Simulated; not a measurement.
# The cost of calculations on CH7InSi

CH7InSi has 10 atoms, and is taken here as neutral and with spin multiplicity 1. A run at the r²SCAN-D4/def2-SVP level (93 basis functions) took 1.6 s, on 2 threads of an Arm Neoverse V1. Every run below took under ten seconds.

Neighbour distances: Si–C 1.91 Å, In–H 2.01 Å, Si–H 1.47 Å, C–H 1.09 Å. No bond of normal length joins CH6Si and InH, which come within 3.21 Å. Single points, run with an electronic-structure code. Each run used 2 threads of an Arm Neoverse V1.

| Method | Basis | Energy (hartree) | Wall time | Notes |
| --- | --- | --- | --- | --- |
| r²SCAN-D4 | def2-SVP (93 functions) | −521.79626 | 1.6 s | no search from other starts; core potential |
| HF | STO-3G (48 functions) | −6009.86063 | 0.38 s |  |

No ratio is drawn from the two times, since the runs differ in settings.

The r²SCAN-D4/def2-SVP run was launched with `dft run input.yaml --threads 2 --pin off --max-ram 4350MiB --events-out events.jsonl --progress --plain --runs-dir runs`.

Times are wall-clock times, each measured once on a shared host, where other jobs can slow it. The times of the program are those of a development build of December 2026. Unless noted, its times include a search for a lower state from other starts. Results belong to these settings; their convergence is not shown here.
